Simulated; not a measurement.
# The cost of calculations on C2H3FOTe

C2H3FOTe (SMILES O=CC(F)[TeH]) has 8 atoms, and is taken here as neutral and with spin multiplicity 1. A run at the CCSD(T)/def2-TZVPP level (216 basis functions) took 2.3 min, on 4 threads of an Arm Neoverse V2. Every run below took under five minutes.

Neighbour distances include: C–Te 2.17 Å, C–F 1.35 Å, C–O 1.20 Å, C–C 1.50 Å. Single points, run with an electronic-structure code. Settings: core potential. Hardware for each run: 4 threads of an Arm Neoverse V2.

| Method | Basis | Energy (hartree) | Correlation energy (hartree) | HOMO–LUMO gap (eV) | Dipole (D) | Wall time | Notes |
| --- | --- | --- | --- | --- | --- | --- | --- |
| LDA | def2-TZVPP (216 functions) | −518.91227 | – | 3.17 | – | 1.3 s |  |
| BLYP-D4 | def2-TZVPP (216 functions) | −521.09880 | – | 3.18 | – | 1.4 s |  |
| B97M-V | def2-TZVPP (216 functions) | −521.11302 | – | 3.71 | – | 7.0 s |  |
| r²SCAN-D4 | def2-TZVPP (216 functions) | −521.16440 | – | 3.62 | 3.07 | 3.5 s | also forces |
| HSE06-D4 | def2-TZVPP (216 functions) | −520.91456 | – | 4.43 | – | 2.1 s |  |
| PBE0-D4 | def2-TZVPP (216 functions) | −520.92805 | – | 5.20 | – | 2.1 s |  |
| ωB97X-V | def2-TZVPP (216 functions) | −521.08118 | – | 9.53 | – | 5.5 s |  |
| B2PLYP | def2-TZVPP (216 functions) | −520.83417 | – | – | – | 4.1 s | 8 frozen orbitals |
| MP2 | def2-QZVPP (400 functions) | −520.35496 | −1.48945 | – | – | 13 s | 8 frozen orbitals |
| RPA@PBE | def2-TZVPP (216 functions) | −520.61969 | −1.83383 | – | – | 4.2 s | 8 frozen orbitals |
| CCSD(T) | def2-TZVPP (216 functions) | −520.15326 | −1.30092 | – | – | 2.3 min | 8 frozen orbitals |

At the same numerical settings on the same kind of machine, B2PLYP/def2-TZVPP took about 3.1 times as long as LDA/def2-TZVPP, RPA@PBE/def2-TZVPP about 3.2 times and CCSD(T)/def2-TZVPP about 100 times. No ratio to LDA/def2-TZVPP is drawn for r²SCAN-D4/def2-TZVPP or MP2/def2-QZVPP, since the runs differ in settings.

Each time is the wall time of a single run on a host shared with other jobs, which makes it rough. The program was a development build of December 2026, and later builds may differ in speed. Unless noted, its times include a search for a lower state from other starts. The results hold for the settings shown, and need not be converged.
